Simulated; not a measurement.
# Timings for Ta2H4O7: PBE, RPA@PBE and more

Ta2H4O7 has 13 atoms, and is taken here as neutral and with spin multiplicity 1. A run at the RPA@PBE/def2-TZVP level (321 basis functions) finished in 20 s, on 4 threads of an Arm Neoverse V1, building on an earlier run.

Neighbour distances: Ta–Ta 3.82 Å, Ta–O 1.74 to 1.94 Å, O–H 0.97 Å. Single points, computed with an electronic-structure code. Settings: def2-TZVP (321 functions); no search from other starts; core potential; started from an earlier run. Each run used 4 threads of an Arm Neoverse V1.

| Method | Energy (hartree) | Correlation energy (hartree) | HOMO–LUMO gap (eV) | Dipole (D) | Wall time | Notes |
| --- | --- | --- | --- | --- | --- | --- |
| BLYP-D4 | −643.72924 | – | 5.62 | – | 5.5 s |  |
| PBE-D4 | −643.32656 | – | 5.64 | – | 4.7 s |  |
| r²SCAN-D4 | −643.60183 | – | 6.15 | – | 9.0 s |  |
| LC-ωPBE | −643.48260 | – | 13.09 | – | 7.0 s |  |
| PBE0-D4 | −643.19121 | – | 8.01 | 1.56 | 14 s | also forces |
| B2PLYP | −643.20957 | – | – | – | 16 s | 7 frozen orbitals |
| MP2 | −642.27424 | −2.40361 | – | – | 12 s | 7 frozen orbitals |
| RPA@PBE | −643.16576 | −3.46231 | – | – | 20 s | 7 frozen orbitals |

No ratio to PBE-D4 is drawn for the higher levels, because of different settings or a start from an earlier run.

The RPA@PBE run was launched with `dft run in.yaml --threads 4 --pin off --events-out ev --progress --plain --max-ram 8704MiB`.

Each time is the wall time of a single run on a host shared with other jobs, which makes it rough. The times of the program are those of a development build of December 2026. Results belong to these settings; their convergence is not shown here.
